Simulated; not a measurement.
# The cost of calculations on CH3FSn

CH3FSn (SMILES F[CH2][SnH]) has 6 atoms, and is taken here as neutral and with spin multiplicity 1. A run at the CCSD(T)/def2-TZVPP level (154 basis functions) took 2.9 min, on 1 thread of an AMD EPYC (Zen 3). Every run below took under five minutes.

Neighbour distances: Sn–C 2.31 Å, C–F 1.39 Å, Sn–H 1.81 Å, C–H 1.10 Å. Single points, computed with an electronic-structure code. Each run used 1 thread of an AMD EPYC (Zen 3).

| Method | Basis | Energy (hartree) | Wall time | Notes |
| --- | --- | --- | --- | --- |
| r²SCAN-D4 | def2-SVP (69 functions) | −353.88877 | 5.1 s | no search from other starts; core potential |
| HF | STO-3G (40 functions) | −6100.40830 | 1.6 s |  |

No ratio is drawn from the two times, since the runs differ in settings. A busy host probably lengthened the run of r²SCAN-D4/def2-SVP.

Another geometry was used too. Neighbour distances: Sn–C 2.25 Å, C–F 1.43 Å, Sn–H 1.79 Å, C–H 1.10 Å. Single point, computed with an electronic-structure code. Settings: def2-TZVPP (154 functions); core potential. CCSD(T) (6 frozen orbitals) took 2.9 min on 1 thread of an AMD EPYC (Zen 3). Result: energy −353.17948 hartree, correlation energy −0.77096 hartree.

The CCSD(T)/def2-TZVPP run was launched with `dft run input.yaml --threads 1 --pin off --max-ram 2610MiB --events-out events.jsonl --progress --plain --runs-dir runs`.

Times are wall-clock times, each measured once on a shared host, where other jobs can slow it. The program was a development build of December 2026, and later builds may differ in speed. Unless noted, its times include a search for a lower state from other starts. Results belong to these settings; their convergence is not shown here.
